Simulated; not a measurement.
# How long does CCSD(T) take for C3H13BO7Si?

C3H13BO7Si has 25 atoms, and is taken here as neutral and with spin multiplicity 1. A run at the CCSD(T)/def2-TZVP level (440 basis functions) took 38 s, on one NVIDIA H100 GPU and 4 threads of an AMD EPYC 7R13 (Zen 3). Every run below took under a minute.

Neighbour distances include: Si–O 1.64 to 1.66 Å, C–O 1.40 to 1.41 Å, B–O 1.36 to 1.39 Å, O–H 0.96 to 0.98 Å. No bond of normal length joins C3H9BO3 and SiH4O4, which come within 1.84 Å. Single points, computed with an electronic-structure code. Each one ran with one NVIDIA H100 GPU and 4 threads of an AMD EPYC 7R13 (Zen 3).

| Method | Basis | Energy (hartree) | Dipole (D) | Wall time | Notes |
| --- | --- | --- | --- | --- | --- |
| LDA | def2-TZVPP | −957.39605 | 1.71 | 2.7 s | also forces |
| PBE-D4 | def2-TZVPP | −962.80597 | 1.64 | 2.8 s | also forces |
| B97M-V | def2-TZVPP | −963.48762 | 1.63 | 4.0 s | also forces |
| r²SCAN-D4 | def2-TZVPP | −963.34570 | 1.69 | 3.1 s | also forces |
| B3LYP-D4 | def2-TZVPP | −963.77607 | 1.76 | 2.9 s | also forces |
| PBE0-D4 | def2-TZVPP | −962.85750 | 1.74 | 2.8 s | also forces |
| ωB97M-V | def2-TZVPP | −963.46843 | 1.76 | 7.9 s | also forces |
| PBE-QIDH | def2-TZVPP | −962.67552 | – | 5.5 s |  |
| MP2 | def2-TZVPP | −961.90862 | – | 2.4 s |  |
| CCSD(T) | def2-TZVP (440 functions) | −962.00820 | – | 38 s |  |

No ratio to PBE-D4/def2-TZVPP is drawn for the higher levels, because of different settings or a GPU on a shared host.

Each time is the wall time of a single run on a host shared with other jobs, which makes it rough. Other jobs may have used the GPU too. The times of the program are those of a development build of December 2026. Unless noted, its times include a search for a lower state from other starts. The results hold for the settings shown, and need not be converged.
